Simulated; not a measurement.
The cost of calculations on Pb2Sb3P

The system is a crystal of composition Pb2Sb3P. A relaxation of cell and atoms at the r²SCAN+rVV10 level (6 atoms, 6×6×2 k mesh) needed 91 s, on 2 threads of an Arm Neoverse V2. Every run below took under ten minutes.

Starting cell: 6 atoms, space group P4/mmm, edges of 3.751, 3.751 and 11.031 Å, angles of 90°, 25.87 Å³ per atom. Relaxation of cell and atoms, computed with an electronic-structure code. Further output: fields on a grid. Settings: plane waves to 500 eV with PAW; a 6×6×2 k mesh; no spin polarisation. r²SCAN+rVV10 took 91 s on 2 threads of an Arm Neoverse V2. Result: relaxed volume 26.80 Å³/atom, no gap.

Starting cell: 6 atoms, space group P1, edges of 3.727, 3.770 and 11.278 Å, angles of 89.7°, 90.4° and 89.2°, 26.41 Å³ per atom. Relaxation of cell and atoms, computed with an electronic-structure code. Settings: plane waves to 420 eV with PAW; a 6×6×2 k mesh; no spin polarisation. PBEsol took 9.7 min on 2 threads of an Arm Neoverse V2. Result: relaxed volume 27.13 Å³/atom, no gap.

The r²SCAN+rVV10 run was launched with:
    dft run input.yaml --threads 2 --pin off --max-ram 2211MiB --backend cpu --events-out ev --progress --plain --runs-dir out

Each time is the wall time of a single run on a host shared with other jobs, which makes it rough. The program was a development build of December 2026, and later builds may differ in speed. The results hold for the settings shown, and need not be converged.
